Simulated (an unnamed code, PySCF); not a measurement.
# Timings for GaSiNH5Cl3: PBE, CCSD(T) and more

GaSiNH5Cl3 (SMILES [SiH3][NH2+][Ga-]([Cl])([Cl])[Cl]) has 11 atoms, and is taken here as neutral and with spin multiplicity 1. A run at the CCSD(T)/def2-SVP level (143 basis functions) took 23 s in the unnamed code, on 4 threads of an Arm Neoverse V2.

Neighbour distances include: Ga–Cl 2.16 Å, Ga–N 2.07 Å, Si–N 1.80 Å, Si–H 1.47 to 1.48 Å. Single points, run with the unnamed code. Each one ran with 4 threads of an Arm Neoverse V2.

| Method | Basis | Energy (hartree) | Correlation energy (hartree) | HOMO–LUMO gap (eV) | Dipole (D) | Wall time | Notes |
| --- | --- | --- | --- | --- | --- | --- | --- |
| LDA | def2-TZVPP (317 functions) | −3643.87882 | – | 5.12 | – | 2.8 s |  |
| revPBE-D4 | def2-TZVPP (317 functions) | −3652.55544 | – | 5.27 | – | 4.5 s |  |
| B97M-V | def2-TZVPP (317 functions) | −3652.20044 | – | 5.83 | – | 18 s |  |
| r²SCAN-D4 | def2-TZVPP (317 functions) | −3652.85750 | – | 5.99 | 6.17 | 12 s | also forces |
| BHLYP-D4 | def2-TZVPP (317 functions) | −3652.97638 | – | 9.55 | – | 11 s |  |
| HSE06-D4 | def2-TZVPP (317 functions) | −3652.09205 | – | 6.71 | – | 11 s |  |
| PBE0-D4 | def2-TZVPP (317 functions) | −3652.12593 | – | 7.49 | – | 11 s |  |
| B2PLYP | def2-TZVPP (317 functions) | −3652.09094 | – | – | – | 15 s | 30 frozen orbitals |
| MP2 | def2-TZVPP (317 functions) | −3649.49664 | −1.13689 | – | – | 9.5 s | 30 frozen orbitals |
| RPA@PBE | def2-TZVPP (317 functions) | −3650.13092 | −1.86559 | – | – | 12 s | 30 frozen orbitals |
| CCSD(T) | def2-SVP (143 functions) | −3648.43149 | −0.96234 | – | – | 23 s | 30 frozen orbitals |

On like hardware and at like settings, B2PLYP/def2-TZVPP took about 5.3 times as long as LDA/def2-TZVPP, MP2/def2-TZVPP about 3.4 times and RPA@PBE/def2-TZVPP about 4.4 times. No ratio to LDA/def2-TZVPP is drawn for r²SCAN-D4/def2-TZVPP or CCSD(T)/def2-SVP, since the runs differ in settings.

Neighbour distances include: Ga–Cl 2.16 Å, Ga–N 2.07 Å, Si–N 1.80 Å, Si–H 1.47 to 1.48 Å. Single points, computed with PySCF 2.14.0. Settings: density fitting. Hardware for each run: 2 threads of an AMD EPYC 7R43 (Zen 3).

| Method | Basis | Energy (hartree) | Correlation energy (hartree) | HOMO–LUMO gap (eV) | Dipole (D) | Notes |
| --- | --- | --- | --- | --- | --- | --- |
| PBE-D4 | def2-TZVPP (317 functions) | −3651.93629 | – | 5.27 | 5.81 |  |
| r²SCAN-D4 | def2-TZVPP (317 functions) | −3652.85890 | – | 6.03 | 5.98 |  |
| PBE0-D4 | def2-TZVPP (317 functions) | −3652.12730 | – | 7.54 | 6.00 |  |
| B2PLYP | def2-TZVPP (317 functions) | −3652.09188 | – | – | – | 30 frozen orbitals |
| MP2 | def2-TZVPP (317 functions) | −3649.49714 | −1.13690 | – | – | 30 frozen orbitals |
| CCSD(T) | def2-SVP (143 functions) | −3648.43540 | −0.96438 | – | – | 30 frozen orbitals |

The CCSD(T)/def2-SVP (unnamed code) run was launched with `dft run in.yaml --threads 4 --pin off --events-out ev --progress --plain --max-ram 11315MiB`.

Times are wall-clock times, each measured once on a host shared with other jobs, which makes it rough. The unnamed code was a development build of December 2026, and later builds may differ in speed. Unless noted, its times include a search for a lower state from other starts. Results belong to these settings; their convergence is not shown here.
